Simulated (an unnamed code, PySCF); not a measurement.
# C5H9F: results and run times by method

C5H9F (SMILES CC1CCC1F) has 15 atoms, and is taken here as neutral and with spin multiplicity 1. A run at the CCSD(T)/def2-SVP level (129 basis functions) finished in 32 s in the unnamed code, on 2 threads of an Arm Neoverse V2.

Neighbour distances: C–F 1.38 Å, C–C 1.52 to 1.55 Å, C–H 1.10 to 1.11 Å. Single points, run with the unnamed code. Hardware for each run: 2 threads of an Arm Neoverse V2.

| Method | Basis | Energy (hartree) | Correlation energy (hartree) | Wall time | Notes |
| --- | --- | --- | --- | --- | --- |
| MP2 | def2-TZVPP (312 functions) | −295.20918 | −1.10228 | 11 s | 6 frozen orbitals |
| CCSD(T) | def2-SVP (129 functions) | −294.74535 | −0.97440 | 32 s | 6 frozen orbitals |

No cost ratio is given, since the runs differ in settings.

Another geometry was used too. Neighbour distances: C–F 1.37 Å, C–C 1.52 to 1.54 Å, C–H 1.09 Å. NMR calculation, computed with PySCF 2.14.0 (with in-house routines). Settings: pcSseg-1 (147 functions); density fitting; continuum solvent, chloroform; B3LYP. Result: mean C shielding 141.7 ppm, mean H shielding 29.63 ppm, HOMO–LUMO gap 9.25 eV.

Neighbour distances: C–F 1.37 Å, C–C 1.52 to 1.54 Å, C–H 1.09 Å. Single point, computed with the unnamed code. Settings: def2-SVP (129 functions); no search from other starts. r²SCAN-D4 took 2.7 s on 2 threads of an Arm Neoverse V2. Result: energy −295.37889 hartree, HOMO–LUMO gap 8.45 eV.

The CCSD(T)/def2-SVP run was launched with `dft run input.yaml --threads 2 --pin off --max-ram 5220MiB --events-out events.jsonl --progress --plain --runs-dir runs`.

Each time is the wall time of a single run on a shared host, where other jobs can slow it. The unnamed code was a development build of December 2026, and later builds may differ in speed. Unless noted, its times include a search for a lower state from other starts. The results hold for the settings shown, and need not be converged.
